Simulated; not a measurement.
# CuGa2 at 2 levels of theory: results, times and hardware

The system is a crystal of composition CuGa2. A run at the r²SCAN level (3 atoms, 10×10×10 k mesh) finished in 10 s, on 1 thread of an Arm Neoverse V1.

Cell: 3 atoms, space group Fm-3m, edges of 4.138 Å, angles of 60°, 16.70 Å³ per atom. Single points with forces and stress, computed with an electronic-structure code. Settings: a 10×10×10 k mesh; no spin polarisation. Hardware for each run: 1 thread of an Arm Neoverse V1.
- PBE (plane waves to 420 eV with PAW; also bands on a path, DOS, Bader charges, populations and fields on a grid): 32 s; no gap, pressure 0.0 GPa
- r²SCAN (plane waves to 500 eV with PAW): 10 s; no gap, pressure −4.3 GPa

No ratio is drawn from the two times, since the runs differ in settings.

Starting cell: 3 atoms, space group Fm-3m, edges of 4.069 Å, angles of 120°, 120° and 90°, 15.88 Å³ per atom. Relaxation of cell and atoms, run with an electronic-structure code. Settings: plane waves to 500 eV with PAW; a 14×14×14 k mesh; no spin polarisation. r²SCAN took 2.2 min on 1 thread of an Arm Neoverse V2. Result: relaxed volume 15.83 Å³/atom, no gap.

The r²SCAN (single point) run was launched with `dft run input.yaml --threads 1 --pin off --max-ram 2560MiB --backend cpu --events-out ev --progress --plain --runs-dir out`.

Times are wall-clock times, each measured once on a host shared with other jobs, which makes it rough. The times of the program are those of a development build of December 2026. The results hold for the settings shown, and need not be converged.
